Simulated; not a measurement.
# SnGeH4: results and run times by method

SnGeH4 (SMILES [GeH2]=[SnH2]) has 6 atoms, and is taken here as neutral and with spin multiplicity 1. A run at the r²SCAN-D4/def2-SVP level (78 basis functions) took 1.9 s, on 1 thread of an Arm Neoverse V1.

Neighbour distances: Sn–Ge 2.60 Å, Sn–H 1.79 to 1.98 Å, Ge–H 1.56 to 1.57 Å. Single points, run with an electronic-structure code. Each one ran with 1 thread of an Arm Neoverse V1.

| Method | Basis | Energy (hartree) | Wall time | Notes |
| --- | --- | --- | --- | --- |
| r²SCAN-D4 | def2-SVP (78 functions) | −2293.45894 | 1.9 s | no search from other starts; core potential |
| HF | STO-3G (49 functions) | −8017.25964 | 0.58 s |  |

No ratio is drawn from the two times, since the runs differ in settings.

The r²SCAN-D4/def2-SVP run was launched with `dft run input.yaml --threads 1 --pin off --max-ram 2610MiB --events-out events.jsonl --progress --plain --runs-dir runs`.

Times are wall-clock times, each measured once on a shared host, where other jobs can slow it. The times of the program are those of a development build of December 2026. Unless noted, its times include a search for a lower state from other starts. The results hold for the settings shown, and need not be converged.
